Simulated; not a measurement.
# The cost of calculations on Cu3AsTe3

The system is a crystal of composition Cu3AsTe3. A run at the r²SCAN level (7 atoms, 6×8×6 k mesh) finished in 5.7 min, on 1 thread of an Arm Neoverse V1. Every run below took under ten minutes.

Starting cell: 7 atoms, space group Pm, edges of 6.210, 3.938 and 7.143 Å, angles of 90°, 92° and 90°, 24.94 Å³ per atom. Relaxation of cell and atoms, run with an electronic-structure code. Further output: fields on a grid. Settings: plane waves to 420 eV with PAW; a 6×8×6 k mesh; no spin polarisation. PBE took 5.4 min on 4 threads of an Arm Neoverse V1. Result: relaxed volume 24.99 Å³/atom, no gap.

Another cell: 7 atoms, space group Pm, edges of 6.232, 3.951 and 7.108 Å, angles of 90°, 92° and 90°, 24.99 Å³ per atom. Single point with forces and stress, computed with an electronic-structure code. Settings: plane waves to 500 eV with PAW; a 6×8×6 k mesh; no spin polarisation. r²SCAN took 5.7 min on 1 thread of an Arm Neoverse V1. Result: no gap, pressure −1.7 GPa, largest force 0.203 eV/Å.

The r²SCAN run was launched with `dft run input.yaml --threads 1 --pin off --max-ram 2560MiB --backend cpu --events-out ev --progress --plain --runs-dir out`.

Each time is the wall time of a single run on a host shared with other jobs, which makes it rough. The times of the program are those of a development build of December 2026. Results belong to these settings; their convergence is not shown here.
